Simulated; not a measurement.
# The cost of calculations on Ge3O3

Ge3O3 has 6 atoms, and is taken here with a charge of −1 and with spin multiplicity 2. A run at the PBE0-D4/def2-TZVPD level (282 basis functions) took 52 s, on 4 threads of an Arm Neoverse V1. Every run below took under five minutes.

Neighbour distances: Ge–O 1.80 Å. Single points, run with an electronic-structure code. Settings: def2-TZVPD (282 functions); unrestricted; no search from other starts. Each one ran with 4 threads of an Arm Neoverse V1.

| Method | Energy (hartree) | Wall time | Notes |
| --- | --- | --- | --- |
| PBE-D4 | −6455.83913 | 11 s | started from an earlier run |
| revPBE-D4 | −6456.45990 | 15 s | started from an earlier run |
| PBE0-D4 | −6455.96292 | 52 s |  |

No ratio to PBE-D4 is drawn for PBE0-D4, since the runs differ in settings. The highest filled level lies above zero in at least one run, where the extra charge is then held only by the finite basis.

The starting geometry is the same as above. Geometry optimisation, run with an electronic-structure code. Settings: def2-SVPD (183 functions); unrestricted; no search from other starts. r²SCAN-D4 took 2.5 min on 4 threads of an Arm Neoverse V1. Result: energy −6455.83341 hartree.

The highest filled level lies above zero in at least one run, where the extra charge is then held only by the finite basis.

The PBE0-D4/def2-TZVPD run was launched with `dft run in.yaml --threads 4 --pin off --events-out ev --progress --plain --max-ram 4787MiB`.

Times are wall-clock times, each measured once on a host shared with other jobs, which makes it rough. The times of the program are those of a development build of December 2026. The results hold for the settings shown, and need not be converged.
